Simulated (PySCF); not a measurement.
C3H5ClOSi at 3 levels of theory: results, times and hardware

C3H5ClOSi has 11 atoms, and is taken here as neutral and with spin multiplicity 1. An NMR calculation at the B3LYP/pcSseg-2 level (300 basis functions) took 41 s in PySCF, on 1 thread of an Arm Neoverse V2.

Neighbour distances include: C–Cl 1.71 Å, Si–O 1.75 Å, Si–C 1.85 to 2.14 Å, C–O 1.36 Å. NMR calculations, run with PySCF 2.14.0 (with in-house routines). Settings: pcSseg-2 (300 functions); density fitting. Hardware for each run: 1 thread of an Arm Neoverse V2.

Method  Mean C shielding (ppm)  Mean H shielding (ppm)  HOMO–LUMO gap (eV)  Wall time
OPBE    94.1                    27.85                   4.18                50 s
PBE     85.2                    27.76                   4.05                48 s
B3LYP   82.7                    28.08                   5.62                41 s

With matching settings and hardware, B3LYP took about 0.86 times as long as PBE. A ratio under one can come from fewer iterations or a quieter host.

Each time is the wall time of a single run on a shared host, where other jobs can slow it. Results belong to these settings; their convergence is not shown here.
